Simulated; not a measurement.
# La12Zr8N8O15: results and run times by method

The system is an interface cell of composition La12Zr8N8O15. A relaxation of the atoms at the r²SCAN+rVV10 level (43 atoms, 9×9×1 k mesh) needed 1.7 min, on one NVIDIA H100 GPU and 4 threads of an AMD EPYC 7R13 (Zen 3).

Starting cell: 43 atoms, edges of 6.790, 6.790 and 29.237 Å, angles of 90°, 90° and 120°. Relaxation of the atoms, computed with an electronic-structure code. Settings: plane waves to 500 eV with PAW (an earlier set); a 9×9×1 k mesh; no spin polarisation. r²SCAN+rVV10 took 1.7 min on one NVIDIA H100 GPU and 4 threads of an AMD EPYC 7R13 (Zen 3). Result: no gap.

Another structure of this composition, at the start: 43 atoms, edges of 6.793, 6.793 and 29.227 Å, angles of 90°, 90° and 120°. Relaxation of the atoms, run with an electronic-structure code. Settings: plane waves to 420 eV with PAW (an earlier set); a 4×4×1 k mesh; no spin polarisation. PBE-D3(BJ) took 35 s on one NVIDIA H100 GPU and 4 threads of an AMD EPYC 7R13 (Zen 3). Result: no gap.

Times are wall-clock times, each measured once on a shared host, where other jobs can slow it. Other jobs may have used the GPU too. The program was a development build of December 2026, and later builds may differ in speed. Results belong to these settings; their convergence is not shown here.
